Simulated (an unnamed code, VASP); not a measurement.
# How long does HSE06 take for In11Al5N16?

The system is an interface cell of composition In11Al5N16. A run at the HSE06 level (32 atoms, 4×4×1 k mesh) needed 26 s in the unnamed code, on one NVIDIA GB300 GPU and 8 threads of an Arm Neoverse V2.

Cell: 32 atoms, edges of 3.114, 3.114 and 46.789 Å, angles of 90°, 90° and 120°. Single point with forces, populations and analysis of states, computed with the unnamed code. Settings: plane waves to 420 eV with PAW; a 4×4×1 k mesh; no spin polarisation. HSE06 took 26 s on one NVIDIA GB300 GPU and 8 threads of an Arm Neoverse V2. Result: no gap, largest force 0.275 eV/Å.

Another structure of this composition: 32 atoms, edges of 3.114, 3.114 and 46.386 Å, angles of 90°, 90° and 120°. Single point with forces and stress, computed with VASP 6.6.1. Settings: plane waves to 520 eV with PAW (Al, In_d, N); a 6×6×1 k mesh; no spin polarisation; PBEsol. Result: gap 0.12 eV, largest force 4.290 eV/Å.

The forces show that the atoms are well away from equilibrium.

The HSE06 run was launched with `dft run in.yaml --threads 8 --pin off --max-ram 118750MiB --runs-dir r --events-out ev --progress --plain --backend cuda --devices 0,`.

Times are wall-clock times, each measured once on a shared host, where other jobs can slow it. Other jobs may have used the GPU too. The times of the unnamed code are those of a development build of December 2026. Gaps lie between the cell's highest filled and lowest empty level on the k mesh. The 4×4×1 mesh is coarse, and a denser one would cost more. Results belong to these settings; their convergence is not shown here.
